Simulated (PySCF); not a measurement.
# C6H13NSi3 at 2 levels of theory: results, times and hardware

C6H13NSi3 (SMILES [SiH3]C([SiH3])[SiH2]c1ccncc1) has 23 atoms, and is taken here as neutral and with spin multiplicity 1. An NMR calculation at the B3LYP/pcSseg-1 level (256 basis functions) took 81 s in PySCF, on 1 thread of an Arm Neoverse V1. Every run below took under five minutes.

Neighbour distances include: Si–C 1.88 to 1.89 Å, C–N 1.33 Å, C–C 1.39 to 1.40 Å, Si–H 1.49 to 1.50 Å. NMR calculations, run with PySCF 2.14.0 (with in-house routines). Settings: pcSseg-1 (256 functions); density fitting. Hardware for each run: 1 thread of an Arm Neoverse V1.

| Method | Mean C shielding (ppm) | Mean H shielding (ppm) | HOMO–LUMO gap (eV) | Wall time | Notes |
| --- | --- | --- | --- | --- | --- |
| B3LYP | 60.8 | 26.48 | 5.69 | 81 s |  |
| PBE0 | 66.5 | 26.23 | 6.18 | 79 s | continuum solvent, cyclohexane |

No ratio is drawn from the two times, since the runs differ in settings.

Times are wall-clock times, each measured once on a shared host, where other jobs can slow it. Results belong to these settings; their convergence is not shown here.
